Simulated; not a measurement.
# What r²SCAN and CCSD(T) cost for C2H9BrSi3

C2H9BrSi3 (SMILES C=C[SiH](Br)[SiH2][SiH3]) has 15 atoms, and is taken here as neutral and with spin multiplicity 1. A run at the CCSD(T)/def2-SVP level (159 basis functions) needed 3.1 min, on 2 threads of an AMD EPYC (Zen 3). Every run below took under five minutes.

Neighbour distances include: Si–Br 2.26 Å, Si–Si 2.35 Å, Si–C 1.87 Å, C–C 1.35 Å. Single points, run with an electronic-structure code. Each one ran with 2 threads of an AMD EPYC (Zen 3).

| Method | Basis | Energy (hartree) | Correlation energy (hartree) | Wall time | Notes |
| --- | --- | --- | --- | --- | --- |
| MP2 | def2-TZVPP (362 functions) | −3521.24963 | −0.97264 | 81 s | 26 frozen orbitals |
| CCSD(T) | def2-SVP (159 functions) | −3520.46984 | −0.90205 | 3.1 min | 26 frozen orbitals |

No ratio is drawn from the two times, since the runs differ in settings.

Another geometry was used too. Neighbour distances include: Si–Br 2.25 Å, Si–Si 2.31 to 2.33 Å, Si–C 1.88 Å, C–C 1.32 Å. Single point, run with an electronic-structure code. Settings: def2-SVP (159 functions); no search from other starts. r²SCAN-D4 took 9.6 s on 2 threads of an AMD EPYC (Zen 3). Result: energy −3523.49348 hartree, HOMO–LUMO gap 5.05 eV.

The CCSD(T)/def2-SVP run was launched with `dft run input.yaml --threads 2 --pin off --max-ram 5220MiB --events-out events.jsonl --progress --plain --runs-dir runs`.

Each time is the wall time of a single run on a host shared with other jobs, which makes it rough. The program was a development build of December 2026, and later builds may differ in speed. Unless noted, its times include a search for a lower state from other starts. Results belong to these settings; their convergence is not shown here.
